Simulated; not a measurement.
# Ga2BHF at 2 levels of theory: results, times and hardware

Ga2BHF has 5 atoms, and is taken here with a charge of +1 and with spin multiplicity 3, which need not be its ground state. A run at the CCSD(T)/def2-TZVP level (164 basis functions) needed 88 s, on 2 threads of an Intel Xeon 6975P-C (Granite Rapids).

Neighbour distances: Ga–B 2.39 to 2.40 Å, B–F 1.34 Å, B–H 1.21 Å. Single points, run with an electronic-structure code. Settings: unrestricted. Hardware for each run: 2 threads of an Intel Xeon 6975P-C (Granite Rapids).

| Method | Basis | Energy (hartree) | Correlation energy (hartree) | Wall time | Notes |
| --- | --- | --- | --- | --- | --- |
| PBE0 | def2-TZVPD (194 functions) | −3974.16122 | – | 7.2 s | also forces |
| CCSD(T) | def2-TZVP (164 functions) | −3971.78328 | −0.74099 | 88 s | 20 frozen orbitals |

No cost ratio is given, since the runs differ in settings.

The CCSD(T)/def2-TZVP run was launched with `dft run input.yaml --threads 2 --pin off --max-ram 4350MiB --events-out events.jsonl --progress --plain --runs-dir runs`.

Each time is the wall time of a single run on a host shared with other jobs, which makes it rough. The program was a development build of December 2026, and later builds may differ in speed. Unless noted, its times include a search for a lower state from other starts. The results hold for the settings shown, and need not be converged.
